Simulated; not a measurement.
# C4H10O3 at 8 levels of theory: results, times and hardware

C4H10O3 has 17 atoms, and is taken here with a charge of +1 and with spin multiplicity 2. A run at the CCSD(T)/def2-TZVPP level (357 basis functions) took 3.1 min, on one NVIDIA H100 GPU and 2 threads of an AMD EPYC 7R13 (Zen 3). Every run below took under five minutes.

Neighbour distances: C–O 1.37 to 1.42 Å, C–H 1.09 to 1.10 Å. Single points, run with an electronic-structure code. Settings: unrestricted. Hardware for each run: one NVIDIA H100 GPU and 2 threads of an AMD EPYC 7R13 (Zen 3).

| Method | Basis | Energy (hartree) | Correlation energy (hartree) | Wall time | Notes |
| --- | --- | --- | --- | --- | --- |
| PBE-D4 | def2-TZVPP (357 functions) | −383.45787 | – | 11 s |  |
| r²SCAN-D4 | def2-TZVPP (357 functions) | −383.69075 | – | 14 s |  |
| B3LYP-D4 | def2-TZVPP (357 functions) | −383.90911 | – | 10 s |  |
| PBE0-D4 | def2-TZVPP (357 functions) | −383.45738 | – | 8.5 s |  |
| ωB97M-V | def2-TZVPP (357 functions) | −383.71657 | – | 33 s |  |
| B2PLYP | def2-TZVPP (357 functions) | −383.56851 | – | 29 s | 7 frozen orbitals |
| MP2 | def2-QZVPP (699 functions) | −383.12698 | −1.43788 | 21 s | 7 frozen orbitals |
| CCSD(T) | def2-TZVPP (357 functions) | −383.13273 | −1.46132 | 3.1 min | 7 frozen orbitals |

No ratio to PBE-D4/def2-TZVPP is drawn for the higher levels, because of different settings or searches for a lower state.

The CCSD(T)/def2-TZVPP run was launched with `dft run in.yaml --threads 2 --pin off --events-out ev --progress --plain --max-ram 32768MiB --backend cuda --devices 0, --max-vram 18GiB`.

Each time is the wall time of a single run on a host shared with other jobs, which makes it rough. Other jobs may have used the GPU too. The program was a development build of December 2026, and later builds may differ in speed. Unless noted, its times include a search for a lower state from other starts. The results hold for the settings shown, and need not be converged.
